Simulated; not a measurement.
Timings for HfNH: PBE, CCSD(T) and more

HfNH has 3 atoms, and is taken here with a charge of +1 and with spin multiplicity 4, which need not be its ground state. A run at the CCSD(T)/def2-QZVPP level (168 basis functions) took 32 s, on one NVIDIA H100 GPU and 2 threads of an AMD EPYC 7R13 (Zen 3). Every run below took under five minutes.

Neighbour distances: Hf–N 1.75 Å, N–H 1.01 Å. Single points, computed with an electronic-structure code. Settings: core potential.

Method    Basis                       Energy (hartree)  Correlation energy (hartree)  Wall time  Hardware                                            Notes
PBE       def2-SVP (51 functions)     −102.84328        –                             12 s       1 thread, Arm Neoverse V2                           unrestricted
r²SCAN    def2-SVP (51 functions)     −102.88487        –                             28 s       1 thread, Arm Neoverse V2                           unrestricted
HF        def2-SVP (51 functions)     −102.10980        –                             1.3 s      1 thread, Arm Neoverse V2                           unrestricted
B3LYP     def2-SVP (51 functions)     −102.90576        –                             8.5 s      1 thread, Arm Neoverse V2                           unrestricted
PBE0      def2-SVP (51 functions)     −102.81592        –                             7.0 s      1 thread, Arm Neoverse V2                           unrestricted
ωB97M-V   def2-SVP (51 functions)     −102.78398        –                             39 s       1 thread, Arm Neoverse V2                           unrestricted
B2PLYP    def2-SVP (51 functions)     −102.66229        –                             14 s       1 thread, Arm Neoverse V2                           5 frozen orbitals; unrestricted
MP2       def2-SVP (51 functions)     −102.39520        −0.29113                      0.30 s     1 thread, Arm Neoverse V2                           1 frozen orbital; restricted open-shell; no search from other starts
RPA@PBE   def2-SVP (51 functions)     −102.40377        −0.31562                      16 s       1 thread, Arm Neoverse V2                           5 frozen orbitals; unrestricted
CCSD(T)   def2-SVP (51 functions)     −102.30085        −0.19105                      11 s       1 thread, Arm Neoverse V2                           5 frozen orbitals; unrestricted
CCSD(T)   def2-QZVPP (168 functions)  −102.44550        −0.24914                      32 s       1 × NVIDIA H100 + 2 threads, AMD EPYC 7R13 (Zen 3)  5 frozen orbitals; unrestricted
CCSDT(Q)  def2-SVP (51 functions)     −102.30182        −0.19201                      61 s       1 thread, Arm Neoverse V2                           5 frozen orbitals; unrestricted

No ratio to PBE/def2-SVP is drawn for the higher levels, because of different hardware or settings or searches for a lower state. CCSDT(Q)/def2-SVP lies 0.97 millihartree below CCSD(T)/def2-SVP.

The CCSD(T)/def2-QZVPP run was launched with:
    dft run in.yaml --threads 2 --pin off --events-out ev --progress --plain --max-ram 23808MiB --backend cuda --devices 0, --max-vram 18GiB

Each time is the wall time of a single run on a shared host, where other jobs can slow it. Other jobs may have used the GPU too. The program was a development build of December 2026, and later builds may differ in speed. Unless noted, its times include a search for a lower state from other starts. The results hold for the settings shown, and need not be converged.
